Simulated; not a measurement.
La2Ta2O at 2 levels of theory: results, times and hardware

The system is a crystal of composition La2Ta2O. A run at the r²SCAN level (15 atoms, 12×12×1 k mesh) took 83 s, on 1 thread of an Intel Xeon Platinum 8259CL (Cascade Lake). Every run below took under five minutes.

Cell: 15 atoms, space group P-3m1, edges of 3.462, 3.462 and 32.101 Å, angles of 90°, 90° and 120°, 22.21 Å³ per atom. Single points with forces and stress, run with an electronic-structure code. Settings: a 12×12×1 k mesh; no spin polarisation. Each run used 1 thread of an Intel Xeon Platinum 8259CL (Cascade Lake).

Method  Basis        Gap (eV)  Pressure (GPa)  Largest force (eV/Å)  Wall time  Notes
PBE     PAW, 420 eV  none      0.0             0.004                 4.2 min    also bands on a path, DOS, populations and fields on a grid
r²SCAN  PAW, 500 eV  none      −1.2            0.154                 83 s

No ratio is drawn from the two times, since the runs differ in settings.

The r²SCAN run was launched with:
    dft run input.yaml --threads 1 --pin off --max-ram 2560MiB --backend cpu --events-out ev --progress --plain --runs-dir out

Times are wall-clock times, each measured once on a shared host, where other jobs can slow it. The program was a development build of December 2026, and later builds may differ in speed. Results belong to these settings; their convergence is not shown here.
